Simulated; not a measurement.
# How long does r²SCAN take for C3H11GaOSi?

C3H11GaOSi has 17 atoms, and is taken here as neutral and with spin multiplicity 1. A run at the r²SCAN-D4/def2-SVP level (161 basis functions) took 2.8 s, on 4 threads of an Arm Neoverse V1. Every run below took under ten seconds.

Neighbour distances include: Ga–C 2.24 Å, Si–O 1.64 Å, C–C 1.53 to 1.54 Å, Si–H 1.46 Å. No bond of normal length joins C3H7Ga and SiH4O, which come within 1.98 Å. Single points, computed with an electronic-structure code. Each one ran with 4 threads of an Arm Neoverse V1.
- r²SCAN-D4 (def2-SVP, 161 functions; no search from other starts): 2.8 s; energy −2409.87408 hartree
- HF (STO-3G, 58 functions): 1.6 s; energy −2378.88113 hartree

No cost ratio is given, since the runs differ in settings.

The r²SCAN-D4/def2-SVP run was launched with `dft run input.yaml --threads 4 --pin off --max-ram 7830MiB --events-out events.jsonl --progress --plain --runs-dir runs`.

Each time is the wall time of a single run on a host shared with other jobs, which makes it rough. The program was a development build of December 2026, and later builds may differ in speed. Unless noted, its times include a search for a lower state from other starts. The results hold for the settings shown, and need not be converged.
